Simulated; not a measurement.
# Ga14GeN16 at 4 levels of theory: results, times and hardware

The system is a supercell of composition Ga14GeN16 with a charge of −2 per cell. A run at the HSE06 level (31 atoms, 1×1×1 shifted k mesh) finished in 22 s, on one NVIDIA H100 GPU and 2 threads of an AMD EPYC 7R13 (Zen 3), building on an earlier run. Every run below took under a minute.

Cell: 31 atoms, edges of 6.437, 6.437 and 10.487 Å, angles of 90°, 90° and 120°, 12.14 Å³ per atom. Single points with forces, computed with an electronic-structure code. Settings: a 1×1×1 shifted k mesh; no spin polarisation. Each run used one NVIDIA H100 GPU and 2 threads of an AMD EPYC 7R13 (Zen 3).

| Method | Basis | Gap (eV) | Largest force (eV/Å) | Wall time | Notes |
| --- | --- | --- | --- | --- | --- |
| LDA | PAW (an earlier set), 420 eV | 2.52 | 0.482 | 8.9 s |  |
| PBE | PAW (an earlier set), 550 eV | 2.58 | 0.009 | 6.3 s |  |
| r²SCAN | PAW (an earlier set), 500 eV | 3.02 | 0.382 | 11 s |  |
| HSE06 | PAW (an earlier set), 420 eV | 4.07 | 0.469 | 22 s | started from an earlier run; also populations and analysis of states |

No ratio to PBE is drawn for r²SCAN or HSE06, since the runs differ in settings. The gap is 1.55 eV wider with HSE06 than with LDA. At one k point in this cell, the results of HSE06 may be off.

Times are wall-clock times, each measured once on a host shared with other jobs, which makes it rough. Other jobs may have used the GPU too. The program was a development build of December 2026, and later builds may differ in speed. Gaps lie between the cell's highest filled and lowest empty level on the k mesh. The 1×1×1 mesh is coarse, and a denser one would cost more. Results belong to these settings; their convergence is not shown here.
